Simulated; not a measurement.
# C4H8K at 3 levels of theory: results, times and hardware

C4H8K has 13 atoms, and is taken here with a charge of +1 and with spin multiplicity 1. A run at the CCSD(T)/def2-SVP level (120 basis functions) took 16 s, on 2 threads of an Arm Neoverse V1. Every run below took under a minute.

Neighbour distances: K–C 3.08 to 3.48 Å, C–C 1.34 to 1.49 Å, C–H 1.09 to 1.10 Å. Single points, computed with an electronic-structure code. Each run used 2 threads of an Arm Neoverse V1.
- PBE0 (def2-TZVPD, 256 functions; also forces): 13 s; energy −756.67562 hartree, HOMO–LUMO gap 6.33 eV
- MP2 (def2-TZVPP, 269 functions; 9 frozen orbitals): 7.8 s; energy −756.02838 hartree, correlation energy −0.83952 hartree
- CCSD(T) (def2-SVP, 120 functions; 9 frozen orbitals): 16 s; energy −755.62849 hartree, correlation energy −0.68483 hartree

No ratio to PBE0/def2-TZVPD is drawn for MP2/def2-TZVPP or CCSD(T)/def2-SVP, since the runs differ in settings.

The CCSD(T)/def2-SVP run was launched with `dft run input.yaml --threads 2 --pin off --max-ram 4350MiB --events-out events.jsonl --progress --plain --runs-dir runs`.

Each time is the wall time of a single run on a shared host, where other jobs can slow it. The times of the program are those of a development build of December 2026. Unless noted, its times include a search for a lower state from other starts. The results hold for the settings shown, and need not be converged.
